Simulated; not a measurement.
# What PBE and HSE06 cost for Si48C47

The system is a supercell of composition Si48C47. A run at the HSE06 level (95 atoms, 1×1×1 shifted k mesh) needed 18 s, on one NVIDIA H100 GPU and 4 threads of an AMD EPYC 7R13 (Zen 3), building on an earlier run. Every run below took under a minute.

Cell: 95 atoms, edges of 10.718, 10.718 and 10.129 Å, angles of 90°, 90° and 120°, 10.61 Å³ per atom. Single points with forces, computed with an electronic-structure code. Settings: no spin polarisation. Each one ran with one NVIDIA H100 GPU and 4 threads of an AMD EPYC 7R13 (Zen 3).
- PBE (plane waves to 420 eV with PAW (an earlier set); 2×2×2 shifted mesh; started from an earlier run; also populations and analysis of states): 14 s; gap 1.10 eV, largest force 0.063 eV/Å
- r²SCAN (plane waves to 500 eV with PAW (an earlier set); 1×1×1 shifted mesh): 11 s; gap 1.42 eV, largest force 0.195 eV/Å
- HSE06 (plane waves to 420 eV with PAW (an earlier set); 1×1×1 shifted mesh; started from an earlier run; also populations and analysis of states): 18 s; gap 1.90 eV, largest force 0.240 eV/Å

No ratio to PBE is drawn for r²SCAN or HSE06, since the runs differ in settings.

Times are wall-clock times, each measured once on a shared host, where other jobs can slow it. Other jobs may have used the GPU too. The times of the program are those of a development build of December 2026. Gaps lie between the cell's highest filled and lowest empty level on the k mesh. The results hold for the settings shown, and need not be converged.
